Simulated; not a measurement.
# The cost of calculations on B17AsO27

The system is a supercell of composition B17AsO27. A run at the HSE06 level (45 atoms, 1×1×1 shifted k mesh) finished in 19 s, on 8 threads of an Intel Xeon Platinum 8559C (Emerald Rapids), building on an earlier run. Every run below took under a minute.

Cell: 45 atoms, edges of 7.531, 7.531 and 8.366 Å, angles of 90°, 90° and 120°, 9.13 Å³ per atom. Single points with forces, run with an electronic-structure code. Settings: a 1×1×1 shifted k mesh; no spin polarisation. Hardware for each run: 8 threads of an Intel Xeon Platinum 8559C (Emerald Rapids).
- PBEsol (plane waves to 550 eV with PAW (an earlier set)): 3.0 s; gap 4.69 eV, largest force 0.016 eV/Å
- r²SCAN (plane waves to 500 eV with PAW (an earlier set)): 3.8 s; gap 5.31 eV, largest force 0.560 eV/Å
- HSE06 (plane waves to 420 eV with PAW (an earlier set); started from an earlier run; also populations and analysis of states): 19 s; gap 6.23 eV, largest force 0.783 eV/Å

No ratio to PBEsol is drawn for r²SCAN or HSE06, since the runs differ in settings.

The HSE06 run was launched with `dft run input.yaml --threads 8 --pin off --max-ram 19783MiB --backend cpu --events-out ev --progress --plain --runs-dir out`.

Times are wall-clock times, each measured once on a shared host, where other jobs can slow it. The program was a development build of December 2026, and later builds may differ in speed. Gaps lie between the cell's highest filled and lowest empty level on the k mesh. The 1×1×1 mesh is coarse, and a denser one would cost more. The results hold for the settings shown, and need not be converged.
